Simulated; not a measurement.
# What PBEsol and HSE06 cost for AlSiCN

The system is a periodic cell of composition AlSiCN. A run at the HSE06 level (96 atoms, 1×1×1 k mesh) finished in 3.2 min, on 7 threads of an Arm Neoverse V2. Every run below took under five minutes.

Cell: 96 atoms, space group P1, edges of 9.330, 10.733 and 10.057 Å, angles of 90°, 10.49 Å³ per atom. Single point with forces, populations and analysis of states, run with an electronic-structure code. Settings: plane waves to 420 eV with PAW; a 1×1×1 k mesh; no spin polarisation. HSE06 took 3.2 min on 7 threads of an Arm Neoverse V2. Result: gap 2.90 eV, largest force 0.266 eV/Å.

Starting cell: 96 atoms, space group P1, edges of 9.285, 10.721 and 10.031 Å, angles of 90°, 10.40 Å³ per atom. Relaxation of the atoms and part of the cell, run with an electronic-structure code. Further output: populations. Settings: plane waves to 420 eV with PAW; a 1×1×1 shifted k mesh; no spin polarisation; symmetry off. PBEsol took 2.2 min on 7 threads of an Arm Neoverse V2. Result: relaxed volume 10.49 Å³/atom, gap 2.29 eV.

The HSE06 run was launched with `dft run in.yaml --threads 7 --pin off --max-ram 26600MiB --runs-dir r --events-out ev --progress --plain`.

Each time is the wall time of a single run on a shared host, where other jobs can slow it. The times of the program are those of a development build of December 2026. Gaps are read on the k mesh, which can miss the band edges. Results belong to these settings; their convergence is not shown here.
